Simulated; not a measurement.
# The cost of calculations on C36H26O12S8

C36H26O12S8 has 82 atoms, and is taken here with a charge of −1 and with spin multiplicity 2. A run at the PBE0-D4/def2-TZVP level (1940 basis functions) took 40 s, on one NVIDIA H100 GPU and 11 threads of an AMD EPYC 7R13 (Zen 3). Every run below took under five minutes.

Neighbour distances include: C–S 1.75 to 1.76 Å, C–O 1.36 to 1.43 Å, C–C 1.39 to 1.52 Å, S–H 1.37 Å. Single points, run with an electronic-structure code. Settings: def2-TZVP (1940 functions); unrestricted; no search from other starts; density fitting. Each run used one NVIDIA H100 GPU and 11 threads of an AMD EPYC 7R13 (Zen 3).

| Method | Energy (hartree) | Wall time | Notes |
| --- | --- | --- | --- |
| PBE-D4 | −5472.75145 | 21 s | started from an earlier run |
| PBE0-D4 | −5473.02992 | 40 s |  |
| r²SCAN0-D4 | −5474.85499 | 61 s | started from an earlier run |

No ratio to PBE-D4 is drawn for PBE0-D4 or r²SCAN0-D4, because of different settings or a start from an earlier run. The highest filled level lies above zero in at least one run, where the extra charge is then held only by the finite basis.

The PBE0-D4 run was launched with `dft run in.yaml --threads 11 --pin off --events-out ev --progress --plain --max-ram 174080MiB --backend cuda --devices 0, --max-vram 75GiB`.

Each time is the wall time of a single run on a shared host, where other jobs can slow it. The times of the program are those of a development build of December 2026. Results belong to these settings; their convergence is not shown here.
